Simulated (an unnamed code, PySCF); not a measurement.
C3H11B2NSi at 3 levels of theory: results, times and hardware

C3H11B2NSi (SMILES BN(B)C1C[SiH2]C1) has 18 atoms, and is taken here as neutral and with spin multiplicity 1. An NMR calculation at the PBE0/pcSseg-1 level (181 basis functions) finished in PySCF.

Neighbour distances include: Si–C 1.91 Å, C–N 1.46 Å, C–C 1.54 Å, B–N 1.41 Å. Single points, run with the unnamed code. Hardware for each run: 4 threads of an Arm Neoverse V2.

Method     Basis                     Energy (hartree)  Wall time  Notes
r²SCAN-D4  def2-SVP (157 functions)  −514.46210        2.3 s      no search from other starts
HF         STO-3G (50 functions)     −506.79056        0.22 s

No ratio is drawn from the two times, since the runs differ in settings.

Another geometry was used too. Neighbour distances include: Si–C 1.91 Å, C–N 1.46 Å, B–N 1.41 to 1.42 Å, C–C 1.55 Å. NMR calculation with field gradients, computed with PySCF 2.14.0 (with in-house routines). Settings: pcSseg-1 (181 functions); density fitting; PBE0. Result: mean C shielding 148.2 ppm, mean H shielding 27.66 ppm, HOMO–LUMO gap 6.95 eV.

The r²SCAN-D4/def2-SVP run was launched with:
    dft run input.yaml --threads 4 --pin off --max-ram 7830MiB --events-out events.jsonl --progress --plain --runs-dir runs

Times are wall-clock times, each measured once on a shared host, where other jobs can slow it. The unnamed code was a development build of December 2026, and later builds may differ in speed. Unless noted, its times include a search for a lower state from other starts. Results belong to these settings; their convergence is not shown here.
